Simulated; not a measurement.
# AgGeH4SO at 2 levels of theory: results, times and hardware

AgGeH4SO (SMILES [OH][GeH2][SH+][Ag]) has 8 atoms, and is taken here with a charge of +1 and with spin multiplicity 1. A run at the r²SCAN-D4/def2-SVP level (115 basis functions) needed 2.5 s, on 2 threads of an Arm Neoverse V2. Every run below took under ten seconds.

Neighbour distances include: Ag–S 2.46 Å, Ge–S 2.36 Å, Ge–O 1.69 Å, Ge–H 1.49 to 1.51 Å. Single points, computed with an electronic-structure code. Hardware for each run: 2 threads of an Arm Neoverse V2.
- r²SCAN-D4 (def2-SVP, 115 functions; no search from other starts; core potential): 2.5 s; energy −2699.11387 hartree
- HF (STO-3G, 63 functions): 1.1 s; energy −7667.53787 hartree

No cost ratio is given, since the runs differ in settings.

The r²SCAN-D4/def2-SVP run was launched with `dft run input.yaml --threads 2 --pin off --max-ram 4350MiB --events-out events.jsonl --progress --plain --runs-dir runs`.

Each time is the wall time of a single run on a shared host, where other jobs can slow it. The program was a development build of December 2026, and later builds may differ in speed. Unless noted, its times include a search for a lower state from other starts. The results hold for the settings shown, and need not be converged.
